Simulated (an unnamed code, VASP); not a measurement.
# Rb3InBr6: PBEsol and r²SCAN

The system is a crystal of composition Rb3InBr6. A relaxation of cell and atoms at the r²SCAN+rVV10 level (10 atoms, 4×4×4 k mesh) took 6.3 min in the unnamed code, on 4 threads of an Arm Neoverse V2.

Starting cell: 10 atoms, space group R-3m, edges of 8.386, 8.386 and 8.385 Å, angles of 107°, 49.10 Å³ per atom. Relaxation of cell and atoms, computed with the unnamed code. Settings: plane waves to 500 eV with PAW; a 4×4×4 k mesh; no spin polarisation. r²SCAN+rVV10 took 6.3 min on 4 threads of an Arm Neoverse V2. Result: relaxed volume 38.46 Å³/atom, gap 2.98 eV.

The cell is the same as at the start above. Single point with forces, stress and fields on a grid, run with VASP 6.6.1. Settings: plane waves to 500 eV with PAW (Br, In_d, Rb_sv); a 4×4×4 k mesh; no spin polarisation; PBEsol. Result: gap 2.94 eV, pressure 0.0 GPa, largest force 0.009 eV/Å.

The r²SCAN+rVV10 run was launched with `dft run input.yaml --threads 4 --pin off --max-ram 4608MiB --backend cpu --events-out ev --progress --plain --runs-dir out`.

Times are wall-clock times, each measured once on a host shared with other jobs, which makes it rough. The unnamed code was a development build of December 2026, and later builds may differ in speed. Gaps are read on the k mesh, which can miss the band edges. Results belong to these settings; their convergence is not shown here.
